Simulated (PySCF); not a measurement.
# How long does TPSSh take for CeSCl2?

CeSCl2 has 4 atoms, and is taken here as neutral and with spin multiplicity 1. A run at the TPSSh level (84 basis functions) finished in 3.8 s in PySCF, on 2 threads of an Arm Neoverse V2, building on an earlier run. Every run below took under ten seconds.

Neighbour distances: Ce–Cl 2.53 Å, Ce–S 2.34 Å. Single points with forces, computed with PySCF 2.14.0. Settings: Ce lcecp-2-SVP with ECP46, S def2-SVP, Cl def2-SVP (84 functions); density fitting; started from an earlier run. Each run used 2 threads of an Arm Neoverse V2.
- BLYP: 3.2 s; energy −1356.90083 hartree, HOMO–LUMO gap 2.16 eV, dipole 4.99 D
- revPBE: 3.2 s; energy −1356.74868 hartree, HOMO–LUMO gap 2.38 eV, dipole 5.12 D
- TPSSh: 3.8 s; energy −1356.98937 hartree, HOMO–LUMO gap 3.24 eV, dipole 5.47 D
- ωB97X: 4.2 s; energy −1356.91107 hartree, HOMO–LUMO gap 8.11 eV, dipole 5.85 D

No ratio to BLYP is drawn for TPSSh or ωB97X, because of a start from an earlier run.

The TPSSh run was launched with `OMP_NUM_THREADS=2 python run.py`.

Times are wall-clock times, each measured once on a shared host, where other jobs can slow it. Results belong to these settings; their convergence is not shown here.
